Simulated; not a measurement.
SbH3F at 10 levels of theory: results, times and hardware

SbH3F has 5 atoms, and is taken here with a charge of −1 and with spin multiplicity 1. A run at the CCSD(T)/def2-TZVPPD level (147 basis functions) finished in 30 s, on 2 threads of an Arm Neoverse V1.

Neighbour distances: Sb–F 2.19 Å, Sb–H 1.72 to 1.85 Å. Single points, computed with an electronic-structure code. Settings: core potential. Each one ran with 2 threads of an Arm Neoverse V1.

Method     Basis                        Energy (hartree)  Correlation energy (hartree)  HOMO–LUMO gap (eV)  Wall time  Notes
BLYP-D4    def2-TZVPPD (147 functions)  −341.92132        –                             –                   1.3 s
PBE-D4     def2-TZVPPD (147 functions)  −341.87304        –                             –                   1.7 s
B97M-V     def2-TZVPPD (147 functions)  −341.94169        –                             –                   4.9 s
r²SCAN-D4  def2-TZVPPD (147 functions)  −342.02332        –                             –                   2.5 s
B3LYP-D4   def2-TZVPPD (147 functions)  −342.07043        –                             –                   1.6 s
PBE0-D4    def2-TZVPPD (147 functions)  −341.87950        –                             5.31                1.6 s
ωB97M-V    def2-TZVPPD (147 functions)  −341.89411        –                             –                   6.0 s
B2PLYP     def2-TZVPPD (147 functions)  −341.70591        –                             –                   2.9 s      5 frozen orbitals
MP2        def2-QZVPPD (253 functions)  −341.40860        −0.91970                      –                   6.0 s      5 frozen orbitals
CCSD(T)    def2-TZVPPD (147 functions)  −341.16438        −0.68228                      –                   30 s       5 frozen orbitals

With matching settings and hardware, ωB97M-V/def2-TZVPPD took about 3.5 times as long as PBE-D4/def2-TZVPPD, B2PLYP/def2-TZVPPD about 1.7 times and CCSD(T)/def2-TZVPPD about 17 times. No ratio to PBE-D4/def2-TZVPPD is drawn for MP2/def2-QZVPPD, since the runs differ in settings.

The CCSD(T)/def2-TZVPPD run was launched with:
    dft run in.yaml --threads 2 --pin off --events-out ev --progress --plain --max-ram 5222MiB

Times are wall-clock times, each measured once on a shared host, where other jobs can slow it. The times of the program are those of a development build of December 2026. Unless noted, its times include a search for a lower state from other starts. The results hold for the settings shown, and need not be converged.
